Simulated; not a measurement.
# The cost of calculations on YZr7O16

The system is a supercell of composition YZr7O16 with a charge of +1 per cell. A run at the HSE06 level (24 atoms, 1×1×1 shifted k mesh) needed 33 s, on 8 threads of an Intel Xeon 6975P-C (Granite Rapids), building on an earlier run. Every run below took under a minute.

Cell: 24 atoms, edges of 7.358 Å, angles of 121°, 121° and 88.2°, 11.55 Å³ per atom. Single points with forces, run with an electronic-structure code. Settings: a 1×1×1 shifted k mesh; spin-polarised; total moment held. Hardware for each run: 8 threads of an Intel Xeon 6975P-C (Granite Rapids).

| Method | Basis | Gap (eV) | Largest force (eV/Å) | Net moment (μB) | Wall time | Notes |
| --- | --- | --- | --- | --- | --- | --- |
| PBE | PAW (an earlier set), 550 eV | 0.11 | 0.009 | 2.00 | 3.9 s |  |
| r²SCAN | PAW (an earlier set), 500 eV | 0.19 | 0.265 | 2.00 | 5.4 s |  |
| HSE06 | PAW (an earlier set), 420 eV | 0.88 | 0.863 | 2.00 | 33 s | started from an earlier run; also populations, field gradients and analysis of states |

No ratio to PBE is drawn for r²SCAN or HSE06, since the runs differ in settings. At one k point in this cell, the results of HSE06 may be off.

The HSE06 run was launched with `dft run input.yaml --threads 8 --pin off --max-ram 18841MiB --backend cpu --events-out ev --progress --plain --runs-dir out`.

Each time is the wall time of a single run on a shared host, where other jobs can slow it. The program was a development build of December 2026, and later builds may differ in speed. With spin, its times can include a search for a lower state. Gaps lie between the cell's highest filled and lowest empty level on the k mesh. The 1×1×1 mesh is coarse, and a denser one would cost more. Results belong to these settings; their convergence is not shown here.
